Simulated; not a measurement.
# The cost of calculations on SnGe15

The system is a periodic cell of composition SnGe15. A run at the r²SCAN level (32 atoms, 3×3×3 k mesh) finished in 37 s, on 8 threads of an Intel Xeon 6975P-C (Granite Rapids).

Cell: 32 atoms, space group Fmm2, edges of 9.890 Å, angles of 109.5°, 23.27 Å³ per atom. Single point with analysis of states, run with an electronic-structure code. Settings: plane waves to 500 eV with PAW; a 3×3×3 k mesh; no spin polarisation. r²SCAN took 37 s on 8 threads of an Intel Xeon 6975P-C (Granite Rapids). Result: gap 0.23 eV.

Starting cell: 32 atoms, space group Fmm2, edges of 9.890 Å, angles of 109.5°, 23.27 Å³ per atom. Relaxation of the atoms, computed with an electronic-structure code. Settings: plane waves to 420 eV with PAW; a 4×4×4 k mesh; no spin polarisation. PBEsol took 85 s on 8 threads of an Intel Xeon 6975P-C (Granite Rapids). Result: no gap.

The r²SCAN run was launched with `dft run input.yaml --threads 8 --pin off --max-ram 12288MiB --backend cpu --events-out ev --progress --plain --runs-dir out`.

Times are wall-clock times, each measured once on a shared host, where other jobs can slow it. The times of the program are those of a development build of December 2026. Gaps are read on the k mesh, which can miss the band edges. The results hold for the settings shown, and need not be converged.
